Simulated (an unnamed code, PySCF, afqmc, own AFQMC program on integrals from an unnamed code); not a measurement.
The cost of calculations on C3NiO3

C3NiO3 (SMILES [O+]#[C][Ni-3]([C]#[O+])[C]#[O+]) has 7 atoms, and is taken here as neutral and with spin multiplicity 1. A run at the CCSD(T)/def2-TZVPP level (250 basis functions) took 11 min in the unnamed code, on 4 threads of an Arm Neoverse V1.

Neighbour distances: Ni–C 1.80 Å, C–O 1.13 Å. Single points, computed with the unnamed code. Hardware for each run: 4 threads of an Arm Neoverse V1.

Method      Basis                       Energy (hartree)  Correlation energy (hartree)  HOMO–LUMO gap (eV)  Wall time  Notes
BLYP-D4     def2-TZVPP (250 functions)  −1848.63937       –                             2.38                3.2 s
revPBE-D4   def2-TZVPP (250 functions)  −1848.40317       –                             2.36                3.2 s
B97M-V      def2-TZVPP (250 functions)  −1848.16326       –                             2.64                11 s
r²SCAN-D4   def2-TZVPP (250 functions)  −1848.38003       –                             2.57                7.5 s      also forces
HSE06-D4    def2-TZVPP (250 functions)  −1847.89172       –                             3.95                7.0 s
PBE0-D4     def2-TZVPP (250 functions)  −1847.91164       –                             4.72                8.0 s
r²SCAN0-D4  def2-TZVPP (250 functions)  −1848.21952       –                             4.90                9.5 s
PBE-QIDH    def2-TZVPP (250 functions)  −1847.77423       –                             –                   17 s       11 frozen orbitals
MP2         def2-QZVPP (442 functions)  −1847.47236       −2.34301                      –                   59 s       11 frozen orbitals
RPA@PBE     def2-TZVPP (250 functions)  −1847.80177       −2.85140                      –                   19 s       11 frozen orbitals
CCSD(T)     def2-TZVPP (250 functions)  −1847.13907       −2.05477                      –                   11 min     11 frozen orbitals

With matching settings and hardware, PBE-QIDH/def2-TZVPP took about 5.3 times as long as BLYP-D4/def2-TZVPP, RPA@PBE/def2-TZVPP about 5.8 times and CCSD(T)/def2-TZVPP about 200 times. No ratio to BLYP-D4/def2-TZVPP is drawn for r²SCAN-D4/def2-TZVPP or MP2/def2-QZVPP, since the runs differ in settings.

Another geometry was used too. Neighbour distances: Ni–C 1.79 Å, C–O 1.14 Å. Single points, computed with the unnamed code. Each one ran with one NVIDIA H100 GPU and 1 thread of an AMD EPYC 7R13 (Zen 3).

Method   Basis                       Energy (hartree)  Correlation energy (hartree)  Wall time  Notes
PBE      def2-TZVP (231 functions)   −1847.97648       –                             3.9 s      unrestricted
r²SCAN   def2-TZVP (231 functions)   −1848.37799       –                             4.2 s      unrestricted
PBE0     def2-TZVP (231 functions)   −1847.90488       –                             6.0 s      unrestricted
B2PLYP   def2-TZVP (231 functions)   −1848.06850       –                             9.0 s      15 frozen orbitals; unrestricted
CCSD(T)  def2-TZVPP (250 functions)  −1846.81364       −1.73335                      12 s       15 frozen orbitals

No ratio to PBE/def2-TZVP is drawn for the higher levels, because of different settings or searches for a lower state.

The geometry is the same as just above. Single point, run with afqmc (an in-house AFQMC program). Settings: def2-SVP (115 functions); 40 correlated electrons; integrals made beforehand. AFQMC/CISD (phaseless, with the CISD trial state; statistical error 0.91 millihartree) result: energy −1845.82889 hartree.

Neighbour distances: Ni–C 1.80 Å, C–O 1.13 Å. Single points, run with PySCF 2.14.0. Settings: density fitting. Each one ran with 2 threads of an Arm Neoverse V2.

Method     Basis                       Energy (hartree)  Correlation energy (hartree)  HOMO–LUMO gap (eV)  Notes
PBE-D4     def2-TZVPP (250 functions)  −1847.98329       –                             2.35
r²SCAN-D4  def2-TZVPP (250 functions)  −1848.38023       –                             2.57
PBE0-D4    def2-TZVPP (250 functions)  −1847.91164       –                             4.72
B2PLYP     def2-TZVPP (250 functions)  −1848.08844       –                             –                   15 frozen orbitals
MP2        def2-TZVPP (250 functions)  −1846.91945       −1.83545                      –                   15 frozen orbitals
CCSD(T)    def2-SVP (115 functions)    −1845.82196       −1.36637                      –                   15 frozen orbitals

The CCSD(T)/def2-TZVPP (CPU) run was launched with:
    dft run in.yaml --threads 4 --pin off --events-out ev --progress --plain --max-ram 11315MiB

Each time is the wall time of a single run on a host shared with other jobs, which makes it rough. Other jobs may have used the GPU too. The times of the unnamed code are those of a development build of December 2026. Unless noted, its times include a search for a lower state from other starts. Results belong to these settings; their convergence is not shown here.
